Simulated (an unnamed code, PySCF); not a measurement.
# Timings for C5H12Si: CCSD(T) and more

C5H12Si (SMILES C[SiH2]C1CCC1) has 18 atoms, and is taken here as neutral and with spin multiplicity 1. A run at the CCSD(T)/def2-SVP level (148 basis functions) finished in 26 s in the unnamed code, on 4 threads of an Arm Neoverse V1.

Neighbour distances: Si–C 1.90 Å, C–C 1.53 to 1.54 Å, Si–H 1.47 Å, C–H 1.09 Å. NMR calculations, computed with PySCF 2.14.0 (with in-house routines). Settings: density fitting. Each run used 1 thread of an AMD EPYC 7B13 (Zen 3).
- revPBE (6-311+G(2d,p), 242 functions; also field gradients): mean C shielding 168.5 ppm, mean H shielding 29.95 ppm, HOMO–LUMO gap 5.96 eV
- PBE0 (pcSseg-1, 169 functions; also field gradients): mean C shielding 171.6 ppm, mean H shielding 29.80 ppm, HOMO–LUMO gap 8.88 eV
- ωB97X (cc-pVDZ, 148 functions): mean C shielding 187.2 ppm, mean H shielding 30.01 ppm, HOMO–LUMO gap 13.44 eV

No ratio to revPBE/6-311+G(2d,p) is drawn for PBE0/pcSseg-1 or ωB97X/cc-pVDZ, since the runs differ in settings.

Another geometry was used too. Neighbour distances: Si–C 1.89 to 1.90 Å, C–C 1.55 to 1.56 Å, Si–H 1.51 Å, C–H 1.11 Å. Single points, run with the unnamed code. Each run used 4 threads of an Arm Neoverse V1.
- MP2 (def2-TZVPP, 365 functions; 10 frozen orbitals): 9.6 s; energy −486.30895 hartree, correlation energy −0.99350 hartree
- CCSD(T) (def2-SVP, 148 functions; 10 frozen orbitals): 26 s; energy −485.92521 hartree, correlation energy −0.92220 hartree

No cost ratio is given, since the runs differ in settings.

Neighbour distances: Si–C 1.90 Å, C–C 1.53 to 1.54 Å, Si–H 1.47 Å, C–H 1.09 Å. Single point, run with the unnamed code. Settings: def2-SVP (148 functions); no search from other starts. r²SCAN-D4 took 2.4 s on 4 threads of an Arm Neoverse V1. Result: energy −486.83651 hartree.

The CCSD(T)/def2-SVP run was launched with `dft run input.yaml --threads 4 --pin off --max-ram 7830MiB --events-out events.jsonl --progress --plain --runs-dir runs`.

Each time is the wall time of a single run on a shared host, where other jobs can slow it. The times of the unnamed code are those of a development build of December 2026. Unless noted, its times include a search for a lower state from other starts. The results hold for the settings shown, and need not be converged.
